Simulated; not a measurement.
# Timings for CrRu2N3: PBE and r²SCAN

The system is a crystal of composition CrRu2N3. A run at the r²SCAN level (6 atoms, 12×12×4 k mesh) took 17 s, on 1 thread of an Intel Xeon Platinum 8375C (Ice Lake).

Cell: 6 atoms, space group P-3m1, edges of 2.780, 2.780 and 9.011 Å, angles of 90°, 90° and 120°, 10.05 Å³ per atom. Single points with forces and stress, computed with an electronic-structure code. Settings: a 12×12×4 k mesh; no spin polarisation. Hardware for each run: 1 thread of an Intel Xeon Platinum 8375C (Ice Lake).
- PBE (plane waves to 420 eV with PAW; also bands on a path, DOS, Bader charges, populations and fields on a grid): 67 s; no gap, pressure 0.0 GPa, largest force 0.000 eV/Å
- r²SCAN (plane waves to 500 eV with PAW): 17 s; no gap, pressure −5.3 GPa, largest force 0.202 eV/Å

No cost ratio is given, since the runs differ in settings.

The r²SCAN run was launched with `dft run input.yaml --threads 1 --pin off --max-ram 2560MiB --backend cpu --events-out ev --progress --plain --runs-dir out`.

Each time is the wall time of a single run on a shared host, where other jobs can slow it. The times of the program are those of a development build of December 2026. Results belong to these settings; their convergence is not shown here.
